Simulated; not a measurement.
# The cost of calculations on AlGeN

AlGeN has 3 atoms, and is taken here as neutral and with spin multiplicity 1. A run at the CCSDTQ/cc-pVDZ level (59 basis functions) needed 15 s, on one NVIDIA H100 GPU and 2 threads of an AMD EPYC 7R13 (Zen 3). Every run below took under a minute.

Neighbour distances: Ge–N 1.67 Å, Al–N 1.80 Å. Single points, computed with an electronic-structure code.

| Method | Basis | Energy (hartree) | Correlation energy (hartree) | HOMO–LUMO gap (eV) | Dipole (D) | Wall time | Hardware | Notes |
| --- | --- | --- | --- | --- | --- | --- | --- | --- |
| PBE | cc-pVDZ (59 functions) | −2373.65373 | – | 2.39 | – | 1.0 s | 1 thread, AMD EPYC 7R13 (Zen 3) |  |
| B97M-V | cc-pVDZ (59 functions) | −2373.69941 | – | – | – | 3.2 s | 1 thread, AMD EPYC 7R13 (Zen 3) |  |
| r²SCAN | cc-pVDZ (59 functions) | −2374.08810 | – | – | 2.08 | 2.4 s | 1 thread, AMD EPYC 7R13 (Zen 3) | also forces |
| HF | cc-pVTZ (107 functions) | −2371.81235 | – | – | – | 6.5 s | 1 thread, AMD EPYC 7R13 (Zen 3) | unrestricted |
| B3LYP | cc-pVDZ (59 functions) | −2374.23065 | – | – | – | 1.3 s | 1 thread, AMD EPYC 7R13 (Zen 3) |  |
| PBE0 | cc-pVDZ (59 functions) | −2373.71951 | – | 4.02 | 2.16 | 1.6 s | 1 thread, AMD EPYC 7R13 (Zen 3) | also forces |
| ωB97M-V | cc-pVDZ (59 functions) | −2374.03053 | – | 7.88 | 2.04 | 5.0 s | 1 thread, AMD EPYC 7R13 (Zen 3) | also forces |
| B2PLYP | cc-pVDZ (59 functions) | −2373.58768 | – | – | – | 2.0 s | 1 thread, AMD EPYC 7R13 (Zen 3) | 20 frozen orbitals |
| RPA@PBE | cc-pVDZ (59 functions) | −2372.14490 | −0.46761 | – | – | 1.7 s | 1 thread, AMD EPYC 7R13 (Zen 3) | 20 frozen orbitals |
| CCSD(T) | cc-pVDZ (59 functions) | −2372.03313 | −0.32158 | – | – | 3.2 s | 1 thread, AMD EPYC 7R13 (Zen 3) | 20 frozen orbitals; also forces |
| CCSD(T) | cc-pVTZ (107 functions) | −2372.19328 | −0.38093 | – | – | 3.2 s | 1 thread, AMD EPYC 7R13 (Zen 3) | 20 frozen orbitals |
| BCCD(T) | cc-pVDZ (59 functions) | −2372.03330 | −0.32175 | – | – | 2.3 s | 1 thread, AMD EPYC 7R13 (Zen 3) | 20 frozen orbitals |
| CCSDT(Q) | cc-pVDZ (59 functions) | −2372.03561 | −0.32405 | – | – | 8.5 s | 1 thread, AMD EPYC 7R13 (Zen 3) | 20 frozen orbitals |
| CCSDTQ | cc-pVDZ (59 functions) | −2372.03524 | −0.32368 | – | – | 15 s | 1 × NVIDIA H100 + 2 threads, AMD EPYC 7R13 (Zen 3) | 20 frozen orbitals |

On like hardware and at like settings, RPA@PBE/cc-pVDZ took about 1.7 times as long as PBE/cc-pVDZ, BCCD(T)/cc-pVDZ about 2.3 times and CCSDT(Q)/cc-pVDZ about 8.4 times. No ratio to PBE/cc-pVDZ is drawn for some of the others, since the runs differ in hardware or settings. CCSDTQ/cc-pVDZ lies 2.11 millihartree below CCSD(T)/cc-pVDZ.

The CCSDTQ/cc-pVDZ run was launched with `dft run in.yaml --threads 2 --pin off --events-out ev --progress --plain --max-ram 16896MiB --backend cuda --devices 0, --max-vram 18GiB`.

Times are wall-clock times, each measured once on a host shared with other jobs, which makes it rough. Other jobs may have used the GPU too. The times of the program are those of a development build of December 2026. Unless noted, its times include a search for a lower state from other starts. Results belong to these settings; their convergence is not shown here.
